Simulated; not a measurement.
What PBE and r²SCAN cost for Rb4LiSe4O14

The system is a periodic cell of composition Rb4LiSe4O14. A run at the r²SCAN level (23 atoms, 5×4×5 k mesh) needed 28 min, on 2 threads of an Intel Xeon at 2.5 GHz (Skylake/Cascade Lake).

Cell: 23 atoms, space group P1, edges of 7.782, 8.070 and 8.158 Å, angles of 82.5°, 64.1° and 86.2°, 19.86 Å³ per atom. Single points with forces, stress, populations and field gradients, computed with an electronic-structure code. Settings: a 5×4×5 k mesh; no spin polarisation. Each run used 2 threads of an Intel Xeon at 2.5 GHz (Skylake/Cascade Lake).

Method  Basis        Gap (eV)  Pressure (GPa)  Largest force (eV/Å)  Wall time  Notes
PBE     PAW, 420 eV  none      −0.7            0.347                 16 min     also fields on a grid
r²SCAN  PAW, 500 eV  none      −4.0            1.155                 28 min

No cost ratio is given, since the runs differ in settings.

The r²SCAN run was launched with:
    dft run input.yaml --threads 2 --pin off --max-ram 5120MiB --backend cpu --events-out ev --progress --plain --runs-dir out

Each time is the wall time of a single run on a shared host, where other jobs can slow it. The program was a development build of December 2026, and later builds may differ in speed. The results hold for the settings shown, and need not be converged.
